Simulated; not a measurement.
# C7H5O2 at 3 levels of theory: results, times and hardware

C7H5O2 (SMILES O=C([O-])c1ccccc1) has 14 atoms, and is taken here with a charge of −1 and with spin multiplicity 3, which need not be its ground state. A run at the B2PLYP/aug-cc-pVTZ level (529 basis functions) took 82 s, on one NVIDIA H100 GPU and 2 threads of an AMD EPYC 7R13 (Zen 3). Every run below took under five minutes.

Neighbour distances: C–O 1.26 Å, C–C 1.40 to 1.55 Å, C–H 1.10 Å. Single points, run with an electronic-structure code. Settings: def2-TZVPD (384 functions); unrestricted; no search from other starts. Each one ran with 4 threads of an Arm Neoverse V2.

| Method | Energy (hartree) | Wall time | Notes |
| --- | --- | --- | --- |
| PBE-D4 | −419.83461 | 75 s | started from an earlier run |
| PBE0-D4 | −419.82704 | 2.9 min |  |

No ratio is drawn from the two times, since the runs differ in settings. The highest filled level lies above zero in at least one run, where the extra charge is then held only by the finite basis.

Another geometry was used too. Neighbour distances: C–O 1.25 Å, C–C 1.39 to 1.54 Å, C–H 1.08 to 1.09 Å. Single point, run with an electronic-structure code. Settings: aug-cc-pVTZ (529 functions); unrestricted; density fitting. B2PLYP (9 frozen orbitals) took 82 s on one NVIDIA H100 GPU and 2 threads of an AMD EPYC 7R13 (Zen 3). Result: energy −419.94769 hartree.

A busy host probably lengthened the run of B2PLYP.

The B2PLYP/aug-cc-pVTZ run was launched with `dft run in.yaml --threads 2 --pin off --events-out ev --progress --plain --max-ram 32768MiB --backend cuda --devices 0, --max-vram 18GiB`.

Each time is the wall time of a single run on a host shared with other jobs, which makes it rough. Other jobs may have used the GPU too. The times of the program are those of a development build of December 2026. Unless noted, its times include a search for a lower state from other starts. Results belong to these settings; their convergence is not shown here.
